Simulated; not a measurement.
CH16Ge2OSi7: results and run times by method

CH16Ge2OSi7 has 27 atoms, and is taken here as neutral and with spin multiplicity 1. A run at the CCSD(T)/def2-TZVP level (458 basis functions) took 97 s, on one NVIDIA H100 GPU and 4 threads of an AMD EPYC 7R13 (Zen 3).

Neighbour distances include: Ge–Ge 2.45 Å, Ge–Si 2.39 to 2.45 Å, Ge–O 2.15 Å, Si–Si 2.35 to 2.36 Å. Single points, computed with an electronic-structure code. Each run used one NVIDIA H100 GPU and 4 threads of an AMD EPYC 7R13 (Zen 3).

Method     Basis                      Energy (hartree)  Dipole (D)  Wall time  Notes
LDA        def2-TZVPP                 −6288.19937       5.90        3.2 s      also forces
PBE-D4     def2-TZVPP                 −6301.82061       6.08        3.3 s      also forces
B97M-V     def2-TZVPP                 −6302.27850       6.45        5.9 s      also forces
r²SCAN-D4  def2-TZVPP                 −6303.34250       6.19        3.9 s      also forces
B3LYP-D4   def2-TZVPP                 −6303.88673       6.27        5.5 s      also forces
PBE0-D4    def2-TZVPP                 −6302.13262       6.21        4.5 s      also forces
ωB97M-V    def2-TZVPP                 −6303.13096       6.32        7.3 s      also forces
PBE-QIDH   def2-TZVPP                 −6300.81450       –           6.1 s
MP2        def2-TZVPP                 −6297.23152       –           4.3 s
CCSD(T)    def2-TZVP (458 functions)  −6297.38343       –           97 s

No ratio to PBE-D4/def2-TZVPP is drawn for the higher levels, because of different settings or a GPU on a shared host.

Times are wall-clock times, each measured once on a host shared with other jobs, which makes it rough. Other jobs may have used the GPU too. The program was a development build of December 2026, and later builds may differ in speed. Unless noted, its times include a search for a lower state from other starts. Results belong to these settings; their convergence is not shown here.
